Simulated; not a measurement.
# The cost of calculations on CrS2

CrS2 has 3 atoms, and is taken here with a charge of −1 and with spin multiplicity 6, which need not be its ground state. A run at the CCSD(T)/def2-TZVPPD level (169 basis functions) took 24 s, on 4 threads of an Intel Xeon 6975P-C (Granite Rapids), building on an earlier run. Every run below took under a minute.

Neighbour distances: Cr–S 2.19 Å. Single points, run with an electronic-structure code. Settings: unrestricted; no search from other starts. Hardware for each run: 4 threads of an Intel Xeon 6975P-C (Granite Rapids).

| Method | Basis | Energy (hartree) | Correlation energy (hartree) | Wall time | Notes |
| --- | --- | --- | --- | --- | --- |
| BLYP-D4 | def2-TZVPD (140 functions) | −1841.02290 | – | 1.4 s | started from an earlier run |
| PBE-D4 | def2-TZVPD (140 functions) | −1840.40548 | – | 1.2 s | started from an earlier run |
| r²SCAN-D4 | def2-TZVPD (140 functions) | −1840.89013 | – | 2.5 s | started from an earlier run |
| HF | 6-31G (53 functions) | −1838.27470 | – | 0.55 s |  |
| B3LYP-D4 | def2-TZVPD (140 functions) | −1841.01813 | – | 3.7 s | started from an earlier run |
| HSE06-D4 | def2-TZVPD (140 functions) | −1840.44265 | – | 3.8 s | started from an earlier run |
| PBE0-D4 | def2-TZVPD (140 functions) | −1840.46386 | – | 3.9 s | started from an earlier run |
| MP2 | def2-TZVPD (140 functions) | −1839.11684 | −0.65113 | 2.0 s | 15 frozen orbitals; started from an earlier run |
| RPA@PBE | def2-TZVPD (140 functions) | −1839.53831 | −1.20590 | 1.6 s | 15 frozen orbitals; started from an earlier run |
| CCSD(T) | def2-TZVPPD (169 functions) | −1839.32094 | −0.85278 | 24 s | 15 frozen orbitals; started from an earlier run |

No ratio to PBE-D4/def2-TZVPD is drawn for the higher levels, because of different settings or a start from an earlier run. The highest filled level lies above zero in at least one run, where the extra charge is then held only by the finite basis. ⟨S²⟩ of the unrestricted determinant reaches 9.43, against 8.75 for a pure spin state. The T1 diagnostic reaches 0.093, so coupled cluster is less dependable here than usual.

The CCSD(T)/def2-TZVPPD run was launched with `dft run in.yaml --threads 4 --pin off --events-out ev --progress --plain --max-ram 3916MiB`.

Times are wall-clock times, each measured once on a shared host, where other jobs can slow it. The times of the program are those of a development build of December 2026. The results hold for the settings shown, and need not be converged.
